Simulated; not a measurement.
The cost of calculations on GaN3H7Cl

GaN3H7Cl has 12 atoms, and is taken here as neutral and with spin multiplicity 1. A geometry optimisation at the B3LYP-D4/def2-SVP level (127 basis functions) took 44 s, on 4 threads of an Arm Neoverse V2.

Neighbour distances at the start: Ga–Cl 2.23 Å, Ga–N 1.82 to 1.83 Å, N–H 1.02 to 1.04 Å. No bond of normal length joins GaN2H4Cl and NH3, which come within 2.57 Å. Geometry optimisation, run with an electronic-structure code. Settings: def2-SVP (127 functions). B3LYP-D4 took 44 s on 4 threads of an Arm Neoverse V2. Result: energy −2553.21180 hartree, dipole 3.69 D.

Neighbour distances at the start: Ga–Cl 2.22 Å, Ga–N 1.81 Å, N–H 1.01 to 1.04 Å. No bond of normal length joins GaN2H4Cl and NH3, which come within 2.57 Å. Geometry optimisation, run with an electronic-structure code. Settings: def2-SVP (127 functions). PBE0-D4 took 85 s on 4 threads of an AMD EPYC 7R43 (Zen 3). Result: energy −2552.54878 hartree, dipole 3.67 D.

The B3LYP-D4 run was launched with:
    dft run input.yaml --threads 4 --pin off --max-ram 5120MiB --backend cpu --events-out ev --progress --plain --runs-dir out

Times are wall-clock times, each measured once on a shared host, where other jobs can slow it. The times of the program are those of a development build of December 2026. Unless noted, its times include a search for a lower state from other starts. The results hold for the settings shown, and need not be converged.
